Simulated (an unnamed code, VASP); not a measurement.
Cu2Cl2 at 3 levels of theory: results, times and hardware

The system is an interface cell of composition Cu2Cl2. A run at the HSE06 level (4 atoms, 4×4×2 k mesh) finished in the unnamed code, on one NVIDIA H100 GPU and 2 threads of an AMD EPYC 7R13 (Zen 3).

Cell: 4 atoms, edges of 3.740, 3.740 and 5.290 Å, angles of 90°. Single points with forces, populations and analysis of states, computed with the unnamed code. Settings: a 4×4×2 k mesh; no spin polarisation. Hardware for each run: one NVIDIA H100 GPU and 2 threads of an AMD EPYC 7R13 (Zen 3).

Method  Basis        Gap (eV)  Notes
r²SCAN  PAW, 500 eV  1.05      also fields on a grid
HSE06   PAW, 420 eV  2.47

The cell is the same as above. Single points with forces and stress, run with VASP 6.6.1. Settings: plane waves to 520 eV with PAW (Cl, Cu); no spin polarisation.

Method  k mesh  Gap (eV)  Wall time  Hardware                                          Notes
PBEsol  6×6×4   0.56      32 s       1 MPI rank, AMD EPYC 7R13 (Zen 3)
r²SCAN  4×4×2   1.04      66 s       1 MPI rank, AMD EPYC 7R13 (Zen 3)
HSE06   4×4×2   2.43      17 min     1 MPI rank, Intel Xeon Platinum 8375C (Ice Lake)  also fields on a grid

No ratio to PBEsol is drawn for r²SCAN or HSE06, since the runs differ in hardware or settings. The times of r²SCAN and HSE06 include a first step with PBE, which took 12 s and 15 s.

The HSE06 (unnamed code) run was launched with:
    dft run in.yaml --threads 2 --pin off --max-ram 19000MiB --runs-dir r --events-out ev --progress --plain --backend cuda --devices 0, --max-vram 18GiB

Each time is the wall time of a single run on a host shared with other jobs, which makes it rough. Gaps lie between the cell's highest filled and lowest empty level on the k mesh. Results belong to these settings; their convergence is not shown here.
